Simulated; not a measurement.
What PBE and r²SCAN cost for LuAl3N4

The system is a crystal of composition LuAl3N4. A run at the r²SCAN level (8 atoms, 8×8×8 k mesh) finished in 16 s, on 2 threads of an Arm Neoverse V1. Every run below took under a minute.

Cell: 8 atoms, space group I4/mmm, edges of 5.153 Å, angles of 129.8°, 129.8° and 73.7°, 9.84 Å³ per atom. Single points with forces, stress and bands on a path, run with an electronic-structure code. Settings: an 8×8×8 k mesh; no spin polarisation. Hardware for each run: 2 threads of an Arm Neoverse V1.

Method  Basis        Gap (eV)  Pressure (GPa)  Wall time
PBE     PAW, 420 eV  1.97      5.0             7.7 s
r²SCAN  PAW, 500 eV  2.47      0.0             16 s

No cost ratio is given, since the runs differ in settings.

The r²SCAN run was launched with:
    dft run input.yaml --threads 2 --pin off --max-ram 3686MiB --backend cpu --events-out ev --progress --plain --runs-dir out

Times are wall-clock times, each measured once on a host shared with other jobs, which makes it rough. The program was a development build of December 2026, and later builds may differ in speed. Gaps are read on the k mesh, which can miss the band edges. The results hold for the settings shown, and need not be converged.
